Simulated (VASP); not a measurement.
# SrHf2O5: results and run times by method

The system is a crystal of composition SrHf2O5. A run at the r²SCAN level (16 atoms, 6×2×6 k mesh) took 40 min in VASP, with 1 MPI rank on an Intel Xeon.

Cell: 16 atoms, space group Pmmn, edges of 3.912, 12.322 and 5.054 Å, angles of 90°, 15.23 Å³ per atom. Single points with forces, stress and fields on a grid, run with VASP 6.6.1. Settings: a 6×2×6 k mesh; no spin polarisation.

| Method | Basis | Gap (eV) | Pressure (GPa) | Largest force (eV/Å) | Wall time | Hardware |
| --- | --- | --- | --- | --- | --- | --- |
| PBE | PAW (Hf_pv, O, Sr_sv), 600 eV | 4.15 | −1.3 | 0.123 | 11 min | 1 MPI rank, AMD EPYC (Zen 5) |
| r²SCAN | PAW (Hf_pv, O, Sr_sv), 660 eV | 4.69 | −5.1 | 0.427 | 40 min | 1 MPI rank, Intel Xeon |

No cost ratio is given, since the runs differ in hardware and settings. The time of r²SCAN includes a first step with PBE, which took 13 min.

Each step of the r²SCAN run was launched with `mpirun -np 1 vasp_std > vasp.out`.

Each time is the wall time of a single run on a shared host, where other jobs can slow it. Gaps are read on the k mesh, which can miss the band edges. Results belong to these settings; their convergence is not shown here.
